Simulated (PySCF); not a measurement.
What PBE0 and B3LYP cost for C5H9NSi

C5H9NSi (SMILES C=C1[SiH2]N(C)C1=C) has 16 atoms, and is taken here as neutral and with spin multiplicity 1. A TDDFT calculation at the B3LYP/def2-SVPD level (216 basis functions) needed 65 s in PySCF, on 1 thread of an Arm Neoverse N1.

Neighbour distances include: Si–N 1.74 Å, Si–C 1.89 Å, C–N 1.40 to 1.43 Å, C–C 1.32 to 1.47 Å. TDDFT calculation with polarisability, computed with PySCF 2.14.0 (with in-house routines). Settings: def2-SVPD (216 functions); density fitting. B3LYP (8 singlets and 3 triplets) took 65 s on 1 thread of an Arm Neoverse N1. Result: lowest singlet excitation 4.13 eV, HOMO–LUMO gap 4.67 eV.

The geometry is the same as above. NMR calculation with field gradients, computed with PySCF 2.14.0 (with in-house routines). Settings: pcSseg-1 (171 functions); density fitting. PBE0 took 42 s on 1 thread of an Arm Neoverse N1. Result: mean C shielding 77.9 ppm, mean H shielding 27.37 ppm, HOMO–LUMO gap 5.12 eV.

Times are wall-clock times, each measured once on a host shared with other jobs, which makes it rough. Results belong to these settings; their convergence is not shown here.
